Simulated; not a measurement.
# The cost of calculations on C2H5FGe

C2H5FGe (SMILES [F][GeH]1[CH2][CH2]1) has 9 atoms, and is taken here as neutral and with spin multiplicity 1. A run at the CCSD(T)/def2-TZVPP level (211 basis functions) needed 33 s, on 4 threads of an Intel Xeon 6975P-C (Granite Rapids).

Neighbour distances include: Ge–F 1.74 Å, Ge–C 1.92 Å, C–C 1.56 Å, Ge–H 1.52 Å. Single points, run with an electronic-structure code. Hardware for each run: 4 threads of an Intel Xeon 6975P-C (Granite Rapids).

| Method | Basis | Energy (hartree) | Correlation energy (hartree) | HOMO–LUMO gap (eV) | Dipole (D) | Wall time | Notes |
| --- | --- | --- | --- | --- | --- | --- | --- |
| PBE-D4 | def2-TZVPP (211 functions) | −2255.60953 | – | 4.75 | 2.03 | 1.3 s | also forces |
| r²SCAN-D4 | def2-TZVPP (211 functions) | −2256.02726 | – | 5.32 | 2.11 | 2.8 s | also forces |
| B3LYP-D4 | def2-TZVPP (211 functions) | −2256.18276 | – | 6.37 | 2.14 | 2.4 s | also forces |
| PBE0-D4 | def2-TZVPP (211 functions) | −2255.67430 | – | 6.90 | – | 1.8 s |  |
| ωB97X-V | def2-TZVPP (211 functions) | −2255.87834 | – | 11.36 | – | 3.7 s |  |
| B2PLYP | def2-TZVPP (211 functions) | −2255.62769 | – | – | – | 2.9 s | 12 frozen orbitals |
| MP2 | def2-QZVPP (410 functions) | −2254.71121 | −1.15781 | – | – | 15 s | 12 frozen orbitals |
| CCSD(T) | def2-TZVPP (211 functions) | −2254.40428 | −0.90159 | – | – | 33 s | 12 frozen orbitals |

With matching settings and hardware, r²SCAN-D4/def2-TZVPP took about 2.1 times as long as PBE-D4/def2-TZVPP, and B3LYP-D4/def2-TZVPP about 1.9 times. No ratio to PBE-D4/def2-TZVPP is drawn for the other higher levels, since the runs differ in settings.

The CCSD(T)/def2-TZVPP run was launched with `dft run in.yaml --threads 4 --pin off --events-out ev --progress --plain --max-ram 10444MiB`.

Times are wall-clock times, each measured once on a host shared with other jobs, which makes it rough. The times of the program are those of a development build of December 2026. Unless noted, its times include a search for a lower state from other starts. The results hold for the settings shown, and need not be converged.
